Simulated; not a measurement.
# What PBE and PBE0 cost for Sn3Se3

Sn3Se3 has 6 atoms, and is taken here with a charge of −1 and with spin multiplicity 2. A run at the PBE0-D4/def2-SVP level (174 basis functions) finished in 15 s, on 4 threads of an Arm Neoverse V1, building on an earlier run. Every run below took under a minute.

Neighbour distances: Sn–Sn 3.15 Å, Sn–Se 2.61 to 2.84 Å. Single points, run with an electronic-structure code. Settings: def2-SVP (174 functions); unrestricted; no search from other starts; core potential; started from an earlier run. Each run used 4 threads of an Arm Neoverse V1.
- PBE-D4: 6.5 s; energy −7845.97630 hartree
- PBE0-D4: 15 s; energy −7846.21663 hartree

No ratio is drawn from the two times, because of a start from an earlier run.

The PBE0-D4 run was launched with `dft run in.yaml --threads 4 --pin off --events-out ev --progress --plain --max-ram 4787MiB`.

Each time is the wall time of a single run on a shared host, where other jobs can slow it. The times of the program are those of a development build of December 2026. Results belong to these settings; their convergence is not shown here.
